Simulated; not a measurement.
# Timings for W2Co: PBE, PBE0 and more

W2Co has 3 atoms, and is taken here as neutral and with spin multiplicity 2. A run at the PBE0-D4/def2-TZVPD level (134 basis functions) took 9.5 s, on 4 threads of an Arm Neoverse V2, building on an earlier run.

Neighbour distances: W–W 2.16 Å, W–Co 2.31 Å. Single points, run with an electronic-structure code. Settings: def2-TZVPD (134 functions); unrestricted; no search from other starts; core potential; started from an earlier run. Each run used 4 threads of an Arm Neoverse V2.

| Method | Energy (hartree) | Wall time |
| --- | --- | --- |
| PBE-D4 | −1516.69798 | 9.0 s |
| r²SCAN-D4 | −1516.86120 | 18 s |
| PBE0-D4 | −1516.52770 | 9.5 s |

No ratio to PBE-D4 is drawn for r²SCAN-D4 or PBE0-D4, because of a start from an earlier run. ⟨S²⟩ of the unrestricted determinant reaches 3.05, against 0.75 for a pure spin state.

The PBE0-D4 run was launched with `dft run in.yaml --threads 4 --pin off --events-out ev --progress --plain --max-ram 3916MiB`.

Each time is the wall time of a single run on a host shared with other jobs, which makes it rough. The times of the program are those of a development build of December 2026. The results hold for the settings shown, and need not be converged.
